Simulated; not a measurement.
# How long does PBE0 take for C7H8O?

C7H8O (SMILES O=CC1=CC=CCC1) has 16 atoms, and is taken here as neutral and with spin multiplicity 3, which need not be its ground state. A run at the PBE0/def2-SVPD level (227 basis functions) finished in 24 s, on 2 threads of an Arm Neoverse V1. Every run below took under a minute.

Neighbour distances: C–O 1.21 Å, C–C 1.35 to 1.52 Å, C–H 1.09 to 1.12 Å. Single point, computed with an electronic-structure code. Settings: def2-SVPD (227 functions); unrestricted. PBE0 took 24 s on 2 threads of an Arm Neoverse V1. Result: energy −346.02493 hartree.

Another geometry was used too. Neighbour distances: C–O 1.21 Å, C–C 1.34 to 1.53 Å, C–H 1.08 to 1.11 Å. Single point, computed with an electronic-structure code. Settings: def2-SVP (152 functions); unrestricted; no search from other starts. r²SCAN-D4 took 11 s on 2 threads of an Arm Neoverse V1. Result: energy −346.21248 hartree.

The PBE0/def2-SVPD run was launched with `dft run input.yaml --threads 2 --pin off --max-ram 5220MiB --events-out events.jsonl --progress --plain --runs-dir runs`.

Each time is the wall time of a single run on a shared host, where other jobs can slow it. The program was a development build of December 2026, and later builds may differ in speed. Unless noted, its times include a search for a lower state from other starts. The results hold for the settings shown, and need not be converged.
